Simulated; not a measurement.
# What HF and r²SCAN cost for CH2AgBrSi

CH2AgBrSi has 6 atoms, and is taken here as neutral and with spin multiplicity 1. A run at the r²SCAN-D4/def2-SVP level (105 basis functions) took 2.6 s, on 2 threads of an Arm Neoverse V1.

Neighbour distances include: Ag–Br 2.59 Å, Ag–Si 2.48 Å, C–Br 1.97 Å, Si–C 1.77 Å. Single points, run with an electronic-structure code. Each run used 2 threads of an Arm Neoverse V1.

| Method | Basis | Energy (hartree) | Wall time | Notes |
| --- | --- | --- | --- | --- |
| r²SCAN-D4 | def2-SVP (105 functions) | −3049.38406 | 2.6 s | no search from other starts; core potential |
| HF | STO-3G (61 functions) | −8015.28536 | 1.2 s |  |

No ratio is drawn from the two times, since the runs differ in settings.

The r²SCAN-D4/def2-SVP run was launched with `dft run input.yaml --threads 2 --pin off --max-ram 4350MiB --events-out events.jsonl --progress --plain --runs-dir runs`.

Times are wall-clock times, each measured once on a shared host, where other jobs can slow it. The times of the program are those of a development build of December 2026. Unless noted, its times include a search for a lower state from other starts. Results belong to these settings; their convergence is not shown here.
